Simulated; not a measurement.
# Mg32O31Br at 2 levels of theory: results, times and hardware

The system is a supercell of composition Mg32O31Br. A run at the HSE06 level (64 atoms, 1×1×1 shifted k mesh) finished in 9.5 min, on 7 threads of an Arm Neoverse V2.

Cell: 64 atoms, edges of 8.429 Å, angles of 90°, 9.36 Å³ per atom. Single point with forces, populations and analysis of states, computed with an electronic-structure code. Settings: plane waves to 420 eV with PAW; a 1×1×1 shifted k mesh; spin-polarised; symmetry off. HSE06 took 9.5 min on 7 threads of an Arm Neoverse V2. Result: gap 0.41 eV, largest force 0.102 eV/Å, net moment 1.00 μB.

At one k point in this cell, the results of HSE06 may be off.

Starting cell: 64 atoms, edges of 8.429 Å, angles of 90°, 9.36 Å³ per atom. Its atoms' positions may differ from those above. Relaxation of the atoms, computed with an electronic-structure code. Further output: populations. Settings: plane waves to 420 eV with PAW; a 1×1×1 shifted k mesh; spin-polarised; symmetry off. PBEsol took 65 s on 7 threads of an Arm Neoverse V2. Result: gap 0.05 eV, net moment 0.88 μB.

The HSE06 run was launched with `dft run in.yaml --threads 7 --pin off --max-ram 26600MiB --runs-dir r --events-out ev --progress --plain`.

Times are wall-clock times, each measured once on a host shared with other jobs, which makes it rough. The times of the program are those of a development build of December 2026. With spin, its times can include a search for a lower state. Gaps lie between the cell's highest filled and lowest empty level on the k mesh. The 1×1×1 mesh is coarse, and a denser one would cost more. Results belong to these settings; their convergence is not shown here.
